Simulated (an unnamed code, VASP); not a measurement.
# How long does r²SCAN take for Sn4O6?

The system is a slab of composition Sn4O6. A relaxation of the atoms at the r²SCAN level (10 atoms, 9×9×1 k mesh) needed 11 min in the unnamed code, on 1 thread of an Arm Neoverse V2.

Starting cell: 10 atoms, edges of 3.808, 3.808 and 24.868 Å, angles of 90°. Relaxation of the atoms, computed with the unnamed code. Further output: fields on a grid. Settings: plane waves to 500 eV with PAW; a 9×9×1 k mesh; no spin polarisation. r²SCAN took 11 min on 1 thread of an Arm Neoverse V2. Result: gap 0.15 eV.

Another structure of this composition: 10 atoms, edges of 3.802, 3.802 and 27.672 Å, angles of 90°. Single point with forces and stress, computed with VASP 6.6.1. Settings: plane waves to 520 eV with PAW (O, Sn_d); a 16×16×1 k mesh; no spin polarisation; PBE with 1 MPI rank on an AMD EPYC (Zen 5). Result: no gap, largest force 3.487 eV/Å.

The forces show that the atoms are well away from equilibrium.

The r²SCAN run was launched with `dft run input.yaml --threads 1 --pin off --max-ram 2560MiB --backend cpu --events-out ev --progress --plain --runs-dir out`.

Times are wall-clock times, each measured once on a host shared with other jobs, which makes it rough. The times of the unnamed code are those of a development build of December 2026. Gaps lie between the cell's highest filled and lowest empty level on the k mesh. The results hold for the settings shown, and need not be converged.
